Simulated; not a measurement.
# Si4H13OF at 12 levels of theory: results, times and hardware

Si4H13OF has 19 atoms, and is taken here as neutral and with spin multiplicity 1. A run at the CCSD(T)/def2-TZVPP level (412 basis functions) finished in 20 s, on one NVIDIA H100 GPU and 5 threads of an AMD EPYC 7R13 (Zen 3). Every run below took under a minute.

Neighbour distances: Si–Si 2.33 to 2.60 Å, Si–F 2.00 Å, Si–H 1.48 to 1.50 Å, O–H 0.96 Å. No bond of normal length joins Si4H10F, H2O and H, which come within 1.15 Å. The geometry comes from a search for a transition state. Single points, run with an electronic-structure code.

| Method | Basis | Energy (hartree) | Correlation energy (hartree) | HOMO–LUMO gap (eV) | Wall time | Hardware | Notes |
| --- | --- | --- | --- | --- | --- | --- | --- |
| LDA | def2-TZVPP (412 functions) | −1334.99134 | – | – | 11 s | 1 × NVIDIA H100 + 5 threads, AMD EPYC 7R13 (Zen 3) |  |
| PBE-D4 | def2-TZVPP (412 functions) | −1340.13535 | – | – | 9.0 s | 1 × NVIDIA H100 + 5 threads, AMD EPYC 7R13 (Zen 3) |  |
| B97M-V | def2-TZVPP (412 functions) | −1340.55563 | – | – | 11 s | 1 × NVIDIA H100 + 5 threads, AMD EPYC 7R13 (Zen 3) |  |
| r²SCAN-D4 | def2-TZVPP (412 functions) | −1340.72805 | – | – | 9.0 s | 1 × NVIDIA H100 + 5 threads, AMD EPYC 7R13 (Zen 3) |  |
| HF | STO-3G (59 functions) | −1321.65847 | – | – | 0.91 s | 5 threads, AMD EPYC 7R13 (Zen 3) |  |
| B3LYP-D4 | def2-TZVPP (412 functions) | −1341.03343 | – | – | 6.5 s | 1 × NVIDIA H100 + 5 threads, AMD EPYC 7R13 (Zen 3) |  |
| PBE0-D4 | def2-TZVPP (412 functions) | −1340.25121 | – | 6.15 | 8.0 s | 1 × NVIDIA H100 + 5 threads, AMD EPYC 7R13 (Zen 3) |  |
| ωB97M-V | def2-TZVPP (412 functions) | −1340.73060 | – | – | 9.5 s | 1 × NVIDIA H100 + 5 threads, AMD EPYC 7R13 (Zen 3) |  |
| PBE-QIDH | def2-TZVPP (412 functions) | −1339.87128 | – | – | 11 s | 1 × NVIDIA H100 + 5 threads, AMD EPYC 7R13 (Zen 3) | 22 frozen orbitals |
| MP2 | def2-QZVPP (784 functions) | −1338.83464 | −1.17284 | – | 10 s | 1 × NVIDIA H100 + 5 threads, AMD EPYC 7R13 (Zen 3) | 22 frozen orbitals |
| RPA@PBE | def2-TZVPP (412 functions) | −1339.42820 | −1.91301 | – | 12 s | 1 × NVIDIA H100 + 5 threads, AMD EPYC 7R13 (Zen 3) | 22 frozen orbitals |
| CCSD(T) | def2-TZVPP (412 functions) | −1338.83354 | −1.21572 | – | 20 s | 1 × NVIDIA H100 + 5 threads, AMD EPYC 7R13 (Zen 3) | 22 frozen orbitals |

No ratio to PBE-D4/def2-TZVPP is drawn for the higher levels, because of different settings or a GPU on a shared host. A busy host probably lengthened several of these runs.

The CCSD(T)/def2-TZVPP run was launched with `dft run in.yaml --threads 5 --pin off --events-out ev --progress --plain --max-ram 66560MiB --backend cuda --devices 0, --max-vram 37GiB`.

Each time is the wall time of a single run on a shared host, where other jobs can slow it. Other jobs may have used the GPU too. The program was a development build of December 2026, and later builds may differ in speed. Unless noted, its times include a search for a lower state from other starts. The results hold for the settings shown, and need not be converged.
